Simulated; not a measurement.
# The cost of calculations on CH2BF2O

CH2BF2O (SMILES FBO[CH+]F) has 7 atoms, and is taken here with a charge of +1 and with spin multiplicity 1. A run at the CCSD(T)/def2-SVP level (80 basis functions) finished in 14 s, on 1 thread of an AMD EPYC (Zen 3). Every run below took under a minute.

Neighbour distances include: C–F 1.26 Å, C–O 1.23 Å, B–F 1.27 Å, B–O 1.48 Å. Single points, computed with an electronic-structure code. Hardware for each run: 1 thread of an AMD EPYC (Zen 3).
- MP2 (def2-TZVPP, 183 functions; 5 frozen orbitals): 9.9 s; energy −338.34431 hartree, correlation energy −0.94872 hartree
- CCSD(T) (def2-SVP, 80 functions; 5 frozen orbitals): 14 s; energy −337.75599 hartree, correlation energy −0.77905 hartree

No cost ratio is given, since the runs differ in settings.

Another geometry was used too. Neighbour distances include: C–F 1.28 Å, C–O 1.22 Å, B–F 1.28 Å, B–O 1.40 Å. Single point, computed with an electronic-structure code. Settings: def2-SVP (80 functions); no search from other starts. r²SCAN-D4 took 3.9 s on 1 thread of an AMD EPYC (Zen 3). Result: energy −338.39599 hartree, HOMO–LUMO gap 5.29 eV.

The CCSD(T)/def2-SVP run was launched with `dft run input.yaml --threads 1 --pin off --max-ram 2610MiB --events-out events.jsonl --progress --plain --runs-dir runs`.

Times are wall-clock times, each measured once on a shared host, where other jobs can slow it. The program was a development build of December 2026, and later builds may differ in speed. Unless noted, its times include a search for a lower state from other starts. The results hold for the settings shown, and need not be converged.
